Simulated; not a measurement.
# How long does CCSD(T) take for C5H2ClNS?

C5H2ClNS (SMILES C#Cc1scnc1Cl) has 10 atoms, and is taken here as neutral and with spin multiplicity 1. A run at the CCSD(T)/def2-SVP level (130 basis functions) took 53 s, on 2 threads of an Intel Xeon at 2.5 GHz (Skylake/Cascade Lake). Every run below took under a minute.

Neighbour distances include: C–Cl 1.71 Å, C–S 1.72 to 1.74 Å, C–N 1.30 to 1.35 Å, C–C 1.21 to 1.41 Å. Single points, computed with an electronic-structure code. Each run used 2 threads of an Intel Xeon at 2.5 GHz (Skylake/Cascade Lake).

| Method | Basis | Energy (hartree) | Correlation energy (hartree) | Wall time | Notes |
| --- | --- | --- | --- | --- | --- |
| MP2 | def2-TZVPP (298 functions) | −1103.32982 | −1.32436 | 35 s | 16 frozen orbitals |
| CCSD(T) | def2-SVP (130 functions) | −1102.57213 | −1.14464 | 53 s | 16 frozen orbitals |

No ratio is drawn from the two times, since the runs differ in settings.

Another geometry was used too. Neighbour distances include: C–Cl 1.70 Å, C–S 1.73 to 1.74 Å, C–N 1.28 to 1.35 Å, C–C 1.20 to 1.40 Å. Single point, run with an electronic-structure code. Settings: def2-SVP (130 functions); no search from other starts. r²SCAN-D4 took 5.7 s on 2 threads of an Intel Xeon at 2.5 GHz (Skylake/Cascade Lake). Result: energy −1104.15229 hartree, HOMO–LUMO gap 3.69 eV.

The CCSD(T)/def2-SVP run was launched with `dft run input.yaml --threads 2 --pin off --max-ram 5220MiB --events-out events.jsonl --progress --plain --runs-dir runs`.

Times are wall-clock times, each measured once on a host shared with other jobs, which makes it rough. The times of the program are those of a development build of December 2026. Unless noted, its times include a search for a lower state from other starts. Results belong to these settings; their convergence is not shown here.
